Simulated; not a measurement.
# Timings for La15YO24: PBE, HSE06 and more

The system is a supercell of composition La15YO24 with a charge of −1 per cell. A run at the HSE06 level (40 atoms, 1×1×1 shifted k mesh) finished in 3.3 min, on 8 threads of an Intel Xeon Platinum 8488C (Sapphire Rapids), building on an earlier run.

Cell: 40 atoms, edges of 7.881, 7.881 and 12.376 Å, angles of 90°, 90° and 120°, 16.64 Å³ per atom. Single points with forces, computed with an electronic-structure code. Settings: a 1×1×1 shifted k mesh; spin-polarised; total moment held. Each run used 8 threads of an Intel Xeon Platinum 8488C (Sapphire Rapids).

| Method | Basis | Gap (eV) | Largest force (eV/Å) | Net moment (μB) | Wall time | Notes |
| --- | --- | --- | --- | --- | --- | --- |
| PBE | PAW (an earlier set), 550 eV | 0.55 | 0.029 | 1.00 | 17 s |  |
| r²SCAN | PAW (an earlier set), 500 eV | 0.69 | 0.109 | 1.00 | 26 s |  |
| HSE06 | PAW (an earlier set), 420 eV | 1.19 | 0.259 | 1.00 | 3.3 min | started from an earlier run; also populations, field gradients and analysis of states |

No ratio to PBE is drawn for r²SCAN or HSE06, since the runs differ in settings. At one k point in this cell, the results of HSE06 may be off.

The HSE06 run was launched with `dft run input.yaml --threads 8 --pin off --max-ram 19783MiB --backend cpu --events-out ev --progress --plain --runs-dir out`.

Times are wall-clock times, each measured once on a shared host, where other jobs can slow it. The times of the program are those of a development build of December 2026. With spin, its times can include a search for a lower state. Gaps lie between the cell's highest filled and lowest empty level on the k mesh. The 1×1×1 mesh is coarse, and a denser one would cost more. Results belong to these settings; their convergence is not shown here.
